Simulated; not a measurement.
# Ti2Te3 at 8 levels of theory: results, times and hardware

Ti2Te3 has 5 atoms, and is taken here as neutral and with spin multiplicity 1. A run at the CCSD(T)/def2-SVP level (140 basis functions) took 79 s, on 4 threads of an Intel Xeon 6975P-C (Granite Rapids), building on an earlier run.

Neighbour distances: Te–Te 3.05 Å, Ti–Te 2.54 to 2.84 Å, Ti–Ti 2.42 Å. Single points, computed with an electronic-structure code. Settings: no search from other starts. Hardware for each run: 4 threads of an Intel Xeon 6975P-C (Granite Rapids).

| Method | Basis | Energy (hartree) | Correlation energy (hartree) | HOMO–LUMO gap (eV) | Dipole (D) | Wall time | Notes |
| --- | --- | --- | --- | --- | --- | --- | --- |
| PBE-D4 | def2-TZVP (240 functions) | −2502.70940 | – | 0.25 | 4.59 | 3.1 s | core potential; started from an earlier run; also forces |
| r²SCAN-D4 | def2-TZVP (240 functions) | −2503.38930 | – | 0.47 | – | 5.5 s | core potential; started from an earlier run |
| HF | STO-3G (117 functions) | −21321.03993 | – | 6.98 | – | 2.2 s |  |
| CAM-B3LYP-D4 | def2-TZVP (240 functions) | −2503.11659 | – | 3.88 | – | 18 s | core potential; started from an earlier run |
| HSE06-D4 | def2-TZVP (240 functions) | −2502.72287 | – | 1.11 | – | 6.0 s | core potential; started from an earlier run |
| PBE0-D4 | def2-TZVP (240 functions) | −2502.74207 | – | 1.85 | – | 9.0 s | core potential; started from an earlier run |
| MP2 | def2-TZVP (240 functions) | −2499.92072 | −2.05631 | – | – | 44 s | 22 frozen orbitals; core potential; started from an earlier run |
| CCSD(T) | def2-SVP (140 functions) | −2498.67734 | −1.06039 | – | – | 79 s | 22 frozen orbitals; core potential; started from an earlier run |

No ratio to PBE-D4/def2-TZVP is drawn for the higher levels, since the runs differ in settings. The T1 diagnostic reaches 0.091, so coupled cluster is less dependable here than usual.

The CCSD(T)/def2-SVP run was launched with `dft run in.yaml --threads 4 --pin off --events-out ev --progress --plain --max-ram 4787MiB`.

Times are wall-clock times, each measured once on a shared host, where other jobs can slow it. The program was a development build of December 2026, and later builds may differ in speed. The results hold for the settings shown, and need not be converged.
